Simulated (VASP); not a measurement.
# W8SbS15: results and run times by method

The system is a supercell of composition W8SbS15 with a charge of −1 per cell. A run at the r²SCAN level (24 atoms, 4×4×2 k mesh) needed 4.4 min in VASP, on one NVIDIA H100 GPU and 1 MPI rank on an AMD EPYC 7R13 (Zen 3).

Cell: 24 atoms, edges of 6.360, 6.360 and 12.500 Å, angles of 90°, 90° and 120°, 18.24 Å³ per atom. Single points with forces and stress, computed with VASP 6.6.1. Settings: plane waves to 520 eV with PAW (S, Sb, W_sv); a 4×4×2 k mesh; no spin polarisation.
- PBE: 14 min with 1 MPI rank on an Intel Xeon Platinum 8259CL (Cascade Lake); largest force 0.036 eV/Å
- r²SCAN (also field gradients): 4.4 min on one NVIDIA H100 GPU and 1 MPI rank on an AMD EPYC 7R13 (Zen 3); largest force 0.364 eV/Å

No ratio is drawn from the two times, since the runs differ in hardware and settings. The time of r²SCAN includes a first step with PBE, which took 59 s.

Each step of the r²SCAN run was launched with `mpirun -np 1 vasp_std > vasp.out`.

Each time is the wall time of a single run on a shared host, where other jobs can slow it. Other jobs may have used the GPU too. The results hold for the settings shown, and need not be converged.
